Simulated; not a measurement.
# The cost of calculations on Ni8AlSi8

The system is a supercell of composition Ni8AlSi8. A run at the r²SCAN level (17 atoms, 4×4×4 k mesh) finished in 67 s, on 4 threads of an Intel Xeon Platinum 8259CL (Cascade Lake). Every run below took under five minutes.

Cell: 17 atoms, edges of 6.549, 7.599 and 6.160 Å, angles of 55.7°, 73.4° and 51°, 11.50 Å³ per atom. Single points with forces, computed with an electronic-structure code. Settings: a 4×4×4 k mesh; no spin polarisation. Each one ran with 4 threads of an Intel Xeon Platinum 8259CL (Cascade Lake).

| Method | Basis | Gap (eV) | Largest force (eV/Å) | Wall time |
| --- | --- | --- | --- | --- |
| LDA | PAW (an earlier set), 420 eV | none | 0.260 | 24 s |
| PBEsol | PAW (an earlier set), 420 eV | none | 0.125 | 21 s |
| r²SCAN | PAW (an earlier set), 500 eV | none | 0.191 | 67 s |

No ratio to LDA is drawn for r²SCAN, since the runs differ in settings.

The r²SCAN run was launched with `dft run input.yaml --threads 4 --pin off --max-ram 9420MiB --backend cpu --events-out ev --progress --plain --runs-dir out`.

Times are wall-clock times, each measured once on a shared host, where other jobs can slow it. The times of the program are those of a development build of December 2026. Results belong to these settings; their convergence is not shown here.
